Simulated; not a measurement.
What LDA and r²SCAN cost for Rh36O

The system is a supercell of composition Rh36O. A run at the r²SCAN level (37 atoms, 2×2×2 k mesh) needed 23 s, on one NVIDIA H100 GPU and 2 threads of an AMD EPYC 7R13 (Zen 3). Every run below took under a minute.

Cell: 37 atoms, edges of 8.124, 8.124 and 10.832 Å, angles of 60°, 13.66 Å³ per atom. Single points with forces, run with an electronic-structure code. Settings: a 2×2×2 k mesh; no spin polarisation. Each one ran with one NVIDIA H100 GPU and 2 threads of an AMD EPYC 7R13 (Zen 3).

Method  Basis                         Gap (eV)  Largest force (eV/Å)  Wall time
LDA     PAW (an earlier set), 420 eV  none      0.069                 20 s
PBEsol  PAW (an earlier set), 420 eV  none      0.042                 33 s
r²SCAN  PAW (an earlier set), 500 eV  none      0.067                 23 s

No ratio to LDA is drawn for r²SCAN, since the runs differ in settings. A busy host probably lengthened the runs of PBEsol and r²SCAN.

Times are wall-clock times, each measured once on a host shared with other jobs, which makes it rough. Other jobs may have used the GPU too. The program was a development build of December 2026, and later builds may differ in speed. The 2×2×2 mesh is coarse, and a denser one would cost more. Results belong to these settings; their convergence is not shown here.
